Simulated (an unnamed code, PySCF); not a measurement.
# The cost of calculations on C7H5ClO

C7H5ClO (SMILES O=Cc1ccccc1Cl) has 14 atoms, and is taken here as neutral and with spin multiplicity 1. A run at the CCSD(T)/def2-SVP level (155 basis functions) needed 84 s in the unnamed code, on 2 threads of an Arm Neoverse V2.

Neighbour distances: C–Cl 1.74 Å, C–O 1.21 Å, C–C 1.39 to 1.48 Å, C–H 1.09 to 1.11 Å. Single points, run with the unnamed code. Each one ran with 2 threads of an Arm Neoverse V2.

| Method | Basis | Energy (hartree) | Correlation energy (hartree) | Wall time | Notes |
| --- | --- | --- | --- | --- | --- |
| MP2 | def2-TZVPP (360 functions) | −803.98823 | −1.50761 | 23 s | 13 frozen orbitals |
| CCSD(T) | def2-SVP (155 functions) | −803.25272 | −1.31326 | 84 s | 13 frozen orbitals |

No ratio is drawn from the two times, since the runs differ in settings.

Another geometry was used too. Neighbour distances: C–Cl 1.73 Å, C–O 1.20 Å, C–C 1.38 to 1.47 Å, C–H 1.08 to 1.10 Å. NMR calculation with field gradients and a triplet excitation, run with PySCF 2.14.0 (with in-house routines). Settings: IGLO-II (241 functions); density fitting; WP04. Result: mean C shielding 32.7 ppm, mean H shielding 24.39 ppm, HOMO–LUMO gap 4.47 eV.

Neighbour distances: C–Cl 1.73 Å, C–O 1.20 Å, C–C 1.38 to 1.47 Å, C–H 1.08 to 1.10 Å. Single point, run with the unnamed code. Settings: def2-SVP (155 functions); no search from other starts. r²SCAN-D4 took 3.6 s on 2 threads of an Arm Neoverse V2. Result: energy −804.55307 hartree, HOMO–LUMO gap 3.34 eV.

The CCSD(T)/def2-SVP run was launched with `dft run input.yaml --threads 2 --pin off --max-ram 5220MiB --events-out events.jsonl --progress --plain --runs-dir runs`.

Each time is the wall time of a single run on a shared host, where other jobs can slow it. The unnamed code was a development build of December 2026, and later builds may differ in speed. Unless noted, its times include a search for a lower state from other starts. The results hold for the settings shown, and need not be converged.
